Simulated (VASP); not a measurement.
# What PBE and r²SCAN cost for Ba3Mo2N2O6

The system is a crystal of composition Ba3Mo2N2O6. A run at the r²SCAN level (13 atoms, 4×4×4 k mesh) took 65 min in VASP, with 1 MPI rank on an AMD EPYC 7R13 (Zen 3).

Cell: 13 atoms, space group R-3m, edges of 8.027 Å, angles of 44.6°, 17.85 Å³ per atom. Single points with forces, stress and field gradients, computed with VASP 6.6.1. Settings: a 4×4×4 k mesh; no spin polarisation. Hardware for each run: 1 MPI rank on an AMD EPYC 7R13 (Zen 3).

| Method | Basis | Gap (eV) | Pressure (GPa) | Largest force (eV/Å) | Wall time |
| --- | --- | --- | --- | --- | --- |
| PBE | PAW (Ba_sv, Mo_sv, N, O), 520 eV | 2.92 | −2.1 | 0.691 | 9.9 min |
| r²SCAN | PAW (Ba_sv, Mo_sv, N, O), 580 eV | 3.27 | −4.6 | 1.154 | 65 min |

No ratio is drawn from the two times, since the runs differ in settings. The forces show that the atoms are well away from equilibrium. The time of r²SCAN includes a first step with PBE, which took 14 min. A busy host probably lengthened the runs of PBE and r²SCAN.

Each step of the r²SCAN run was launched with `mpirun -np 1 vasp_std > vasp.out`.

Times are wall-clock times, each measured once on a host shared with other jobs, which makes it rough. Gaps are read on the k mesh, which can miss the band edges. The results hold for the settings shown, and need not be converged.
